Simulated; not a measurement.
# Timings for Mg2Zn3O: PBE and r²SCAN

The system is a crystal of composition Mg2Zn3O. A run at the r²SCAN level (12 atoms, 10×10×2 k mesh) needed 43 s, on 1 thread of an Intel Xeon 6975P-C (Granite Rapids). Every run below took under a minute.

Cell: 12 atoms, space group P4/nmm, edges of 2.999, 2.999 and 19.403 Å, angles of 90°, 14.54 Å³ per atom. Single points with forces and stress, run with an electronic-structure code. Settings: no spin polarisation. Each run used 1 thread of an Intel Xeon 6975P-C (Granite Rapids).

| Method | Basis | k mesh | Gap (eV) | Pressure (GPa) | Largest force (eV/Å) | Wall time |
| --- | --- | --- | --- | --- | --- | --- |
| PBE | PAW, 420 eV | 8×8×1 | none | −0.1 | 0.135 | 7.8 s |
| r²SCAN | PAW, 500 eV | 10×10×2 | none | −3.7 | 0.134 | 43 s |

No cost ratio is given, since the runs differ in settings.

The r²SCAN run was launched with `dft run input.yaml --threads 1 --pin off --max-ram 2560MiB --backend cpu --events-out ev --progress --plain --runs-dir out`.

Each time is the wall time of a single run on a host shared with other jobs, which makes it rough. The times of the program are those of a development build of December 2026. The results hold for the settings shown, and need not be converged.
